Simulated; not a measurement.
# The cost of calculations on Be3Se2

Be3Se2 has 5 atoms, and is taken here with a charge of +1 and with spin multiplicity 2. A run at the CCSD(T)/def2-SVP level (91 basis functions) needed 14 s, on 4 threads of an Intel Xeon Platinum 8259CL (Cascade Lake), building on an earlier run. Every run below took under a minute.

Neighbour distances: Be–Se 2.17 Å, Be–Be 2.28 Å. Single points, run with an electronic-structure code. Settings: unrestricted; no search from other starts; started from an earlier run. Each one ran with 4 threads of an Intel Xeon Platinum 8259CL (Cascade Lake).

| Method | Basis | Energy (hartree) | Correlation energy (hartree) | Wall time | Notes |
| --- | --- | --- | --- | --- | --- |
| LDA | def2-TZVP (153 functions) | −4839.74108 | – | 1.4 s |  |
| PBE-D4 | def2-TZVP (153 functions) | −4846.38102 | – | 2.3 s |  |
| r²SCAN-D4 | def2-TZVP (153 functions) | −4847.13874 | – | 5.5 s | also forces |
| HF | def2-TZVP (153 functions) | −4843.44303 | – | 3.2 s |  |
| BHLYP-D4 | def2-TZVP (153 functions) | −4847.14120 | – | 5.0 s |  |
| HSE06-D4 | def2-TZVP (153 functions) | −4846.54796 | – | 4.3 s |  |
| PBE0-D4 | def2-TZVP (153 functions) | −4846.54527 | – | 3.7 s |  |
| MP2 | def2-TZVP (153 functions) | −4844.16210 | −0.71907 | 3.3 s | 18 frozen orbitals |
| RPA@PBE | def2-TZVP (153 functions) | −4844.53562 | −1.14156 | 3.6 s | 18 frozen orbitals |
| CCSD(T) | def2-SVP (91 functions) | −4843.35290 | −0.56561 | 14 s | 18 frozen orbitals |

No ratio to PBE-D4/def2-TZVP is drawn for the higher levels, because of different settings or a start from an earlier run.

The CCSD(T)/def2-SVP run was launched with `dft run in.yaml --threads 4 --pin off --events-out ev --progress --plain --max-ram 3916MiB`.

Each time is the wall time of a single run on a shared host, where other jobs can slow it. The program was a development build of December 2026, and later builds may differ in speed. Results belong to these settings; their convergence is not shown here.
